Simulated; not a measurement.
# The cost of calculations on Si2Se2

Si2Se2 has 4 atoms, and is taken here as neutral and with spin multiplicity 3, which need not be its ground state. A run at the PBE0-D4/def2-TZVP level (170 basis functions) finished in 8.0 s, on 4 threads of an Arm Neoverse V1, building on an earlier run. Every run below took under a minute.

Neighbour distances: Si–Se 2.33 Å, Si–Si 2.45 Å. Single points, run with an electronic-structure code. Settings: unrestricted; no search from other starts. Each run used 4 threads of an Arm Neoverse V1.

| Method | Basis | Energy (hartree) | Wall time | Notes |
| --- | --- | --- | --- | --- |
| BLYP-D4 | def2-TZVP (170 functions) | −5382.22491 | 3.6 s | started from an earlier run |
| PBE-D4 | def2-TZVP (170 functions) | −5381.13848 | 3.2 s | started from an earlier run |
| r²SCAN-D4 | def2-TZVP (170 functions) | −5382.06017 | 11 s | started from an earlier run |
| HF | STO-3G (54 functions) | −5318.30666 | 0.65 s |  |
| PBE0-D4 | def2-TZVP (170 functions) | −5381.32981 | 8.0 s | started from an earlier run |
| r²SCANh-D4 | def2-TZVP (170 functions) | −5382.04837 | 14 s | started from an earlier run |

No ratio to PBE-D4/def2-TZVP is drawn for r²SCAN-D4/def2-TZVP, PBE0-D4/def2-TZVP or r²SCANh-D4/def2-TZVP, because of a start from an earlier run.

The PBE0-D4/def2-TZVP run was launched with `dft run in.yaml --threads 4 --pin off --events-out ev --progress --plain --max-ram 4787MiB`.

Each time is the wall time of a single run on a shared host, where other jobs can slow it. The times of the program are those of a development build of December 2026. Results belong to these settings; their convergence is not shown here.
